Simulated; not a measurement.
# NaSe at 11 levels of theory: results, times and hardware

NaSe has 2 atoms, and is taken here with a charge of −1 and with spin multiplicity 5, which need not be its ground state. A run at the CCSDT(Q)/aug-cc-pVDZ level (63 basis functions) needed 2.2 min, on 1 thread of an Arm Neoverse V1. Every run below took under five minutes.

Neighbour distances: Na–Se 2.78 Å. Single points, run with an electronic-structure code. Settings: aug-cc-pVDZ (63 functions); unrestricted. Hardware for each run: 1 thread of an Arm Neoverse V1.

| Method | Energy (hartree) | Correlation energy (hartree) | Wall time | Notes |
| --- | --- | --- | --- | --- |
| PBE | −2563.25488 | – | 25 s |  |
| revPBE | −2563.49558 | – | 29 s |  |
| r²SCAN | −2563.68581 | – | 1.9 min |  |
| HF | −2561.63474 | – | 6.5 s |  |
| B3LYP | −2563.78214 | – | 37 s |  |
| CAM-B3LYP | −2563.84442 | – | 35 s |  |
| PBE0 | −2563.34907 | – | 26 s |  |
| B2PLYP | −2563.18980 | – | 89 s | 19 frozen orbitals |
| RPA@PBE | −2561.79732 | −0.17804 | 56 s | 19 frozen orbitals |
| CCSD(T) | −2561.73591 | −0.10117 | 77 s | 19 frozen orbitals |
| CCSDT(Q) | −2561.73658 | −0.10184 | 2.2 min | 19 frozen orbitals |

No ratio to PBE is drawn for the higher levels, because of searches for a lower state. The highest filled level lies above zero in at least one run, where the extra charge is then held only by the finite basis. CCSDT(Q) lies 0.67 millihartree below CCSD(T).

The CCSDT(Q) run was launched with `dft run in.yaml --threads 1 --pin off --events-out ev --progress --plain --max-ram 2393MiB`.

Times are wall-clock times, each measured once on a host shared with other jobs, which makes it rough. The times of the program are those of a development build of December 2026. Unless noted, its times include a search for a lower state from other starts. Results belong to these settings; their convergence is not shown here.
